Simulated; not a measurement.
How long does B2PLYP take for Ge3F8?

Ge3F8 has 11 atoms, and is taken here with a charge of +1 and with spin multiplicity 2. A run at the B2PLYP/def2-TZVP level (392 basis functions) needed 70 s, on 4 threads of an Arm Neoverse V1, building on an earlier run. Every run below took under five minutes.

Neighbour distances: Ge–Ge 2.46 Å, Ge–F 1.74 to 1.75 Å. Single points, run with an electronic-structure code. Settings: def2-TZVP (392 functions); unrestricted; no search from other starts. Each one ran with 4 threads of an Arm Neoverse V1.

Method   Energy (hartree)  Wall time  Notes
PBE-D4   −7028.38127       14 s       started from an earlier run
PBE0-D4  −7028.48681       36 s
B2PLYP   −7028.51769       70 s       35 frozen orbitals; started from an earlier run

No ratio to PBE-D4 is drawn for PBE0-D4 or B2PLYP, because of different settings or a start from an earlier run.

The B2PLYP run was launched with:
    dft run in.yaml --threads 4 --pin off --events-out ev --progress --plain --max-ram 6963MiB

Each time is the wall time of a single run on a shared host, where other jobs can slow it. The times of the program are those of a development build of December 2026. The results hold for the settings shown, and need not be converged.
